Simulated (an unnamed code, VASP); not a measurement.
# Ga2S3 at 2 levels of theory: results, times and hardware

The system is a crystal of composition Ga2S3. A relaxation of cell and atoms at the r²SCAN+rVV10 level (5 atoms, 12×12×4 k mesh) took 59 min in VASP, with 4 MPI ranks on an Intel Xeon Platinum 8375C (Ice Lake).

Starting cell: 5 atoms, space group P-3m1, edges of 3.518, 3.518 and 9.186 Å, angles of 90°, 90° and 120°, 19.70 Å³ per atom. Relaxation of cell and atoms, run with VASP 6.6.1. Settings: plane waves to 600 eV with PAW (Ga_d, S); a 12×12×4 k mesh; no spin polarisation. r²SCAN+rVV10 took 59 min with 4 MPI ranks on an Intel Xeon Platinum 8375C (Ice Lake). Result: relaxed volume 19.13 Å³/atom, gap 0.51 eV.

The time of r²SCAN+rVV10 includes a first step with PBE, which took 34 s.

Starting cell: 10 atoms, space group P1, edges of 3.503, 7.000 and 9.152 Å, angles of 89.9°, 89.6° and 118.8°, 19.67 Å³ per atom. Relaxation of cell and atoms, computed with the unnamed code. Settings: plane waves to 420 eV with PAW; a 6×6×2 k mesh; no spin polarisation. PBEsol result: relaxed volume 20.31 Å³/atom, gap 1.64 eV.

Each step of the r²SCAN+rVV10 run was launched with `mpirun -np 4 vasp_std > vasp.out`.

Each time is the wall time of a single run on a host shared with other jobs, which makes it rough. The unnamed code was a development build of December 2026. Gaps are read on the k mesh, which can miss the band edges. The results hold for the settings shown, and need not be converged.
